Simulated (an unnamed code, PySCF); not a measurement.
# C3H9NSi: results and run times by method

C3H9NSi (SMILES C=CC[SiH2]N) has 14 atoms, and is taken here as neutral and with spin multiplicity 1.

Neighbour distances include: Si–N 1.74 Å, Si–C 1.89 Å, C–C 1.34 to 1.49 Å, Si–H 1.50 Å. NMR calculations, run with PySCF 2.14.0 (with in-house routines). Settings: pcSseg-1 (137 functions); density fitting.

| Method | Mean C shielding (ppm) | Mean H shielding (ppm) | HOMO–LUMO gap (eV) | Wall time | Hardware |
| --- | --- | --- | --- | --- | --- |
| KT2 | 93.0 | 27.90 | 4.94 | 14 s | 1 thread, Arm Neoverse V2 |
| PBE | 84.3 | 27.87 | 4.91 | 14 s | 1 thread, Arm Neoverse V2 |
| B3LYP | 82.6 | 28.16 | 6.66 | 9.0 s | 1 thread, Arm Neoverse V2 |
| PBE0 | 88.1 | 27.98 | 7.09 | 19 s | 1 thread, Arm Neoverse N1 |

On like hardware and at like settings, B3LYP took about 0.65 times as long as PBE. A ratio under one can come from fewer iterations or a quieter host. No ratio to PBE is drawn for PBE0, since the runs differ in hardware.

Another geometry was used too. Neighbour distances include: Si–N 1.73 Å, Si–C 1.90 Å, C–C 1.34 to 1.50 Å, Si–H 1.49 to 1.50 Å. Single points, run with the unnamed code. Each run used 2 threads of an Intel Xeon at 2.7 GHz.

| Method | Basis | Energy (hartree) | Correlation energy (hartree) | Notes |
| --- | --- | --- | --- | --- |
| MP2 | def2-TZVPP (292 functions) | −463.16106 | −0.84434 | 9 frozen orbitals |
| CCSD(T) | def2-SVP (119 functions) | −462.78485 | −0.77120 | 9 frozen orbitals |

Another geometry was used too. Neighbour distances include: Si–N 1.72 Å, Si–C 1.91 Å, C–C 1.32 to 1.48 Å, Si–H 1.46 to 1.47 Å. Single point, run with the unnamed code. Settings: def2-SVP (119 functions); no search from other starts. r²SCAN-D4 result: energy −463.62255 hartree.

The CCSD(T)/def2-SVP run was launched with `dft run input.yaml --threads 2 --pin off --max-ram 4350MiB --events-out events.jsonl --progress --plain --runs-dir runs`.

Each time is the wall time of a single run on a host shared with other jobs, which makes it rough. The results hold for the settings shown, and need not be converged.
